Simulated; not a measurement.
# Ga7Sb7H20 at 3 levels of theory: results, times and hardware

Ga7Sb7H20 has 34 atoms, and is taken here with a charge of −1 and with spin multiplicity 2. A run at the PBE-QIDH/def2-SVP level (506 basis functions) finished in 28 s, on one NVIDIA H100 GPU and 2 threads of an AMD EPYC 7R13 (Zen 3), building on an earlier run. Every run below took under a minute.

Neighbour distances: Ga–Sb 2.65 to 2.75 Å, Sb–H 1.72 Å, Ga–H 1.57 to 1.58 Å. Single points, computed with an electronic-structure code. Settings: def2-SVP (506 functions); unrestricted; no search from other starts; density fitting; core potential. Hardware for each run: one NVIDIA H100 GPU and 2 threads of an AMD EPYC 7R13 (Zen 3).

| Method | Energy (hartree) | Wall time | Notes |
| --- | --- | --- | --- |
| PBE-D4 | −15164.24628 | 22 s | started from an earlier run |
| PBE0-D4 | −15164.63685 | 41 s |  |
| PBE-QIDH | −15160.16838 | 28 s | 91 frozen orbitals; started from an earlier run |

No ratio to PBE-D4 is drawn for PBE0-D4 or PBE-QIDH, because of different settings or a start from an earlier run. The highest filled level lies above zero in at least one run, where the extra charge is then held only by the finite basis. A busy host probably lengthened the runs of PBE-D4 and PBE-QIDH.

The PBE-QIDH run was launched with `dft run in.yaml --threads 2 --pin off --events-out ev --progress --plain --max-ram 32768MiB --backend cuda --devices 0, --max-vram 18GiB`.

Each time is the wall time of a single run on a shared host, where other jobs can slow it. Other jobs may have used the GPU too. The times of the program are those of a development build of December 2026. The results hold for the settings shown, and need not be converged.
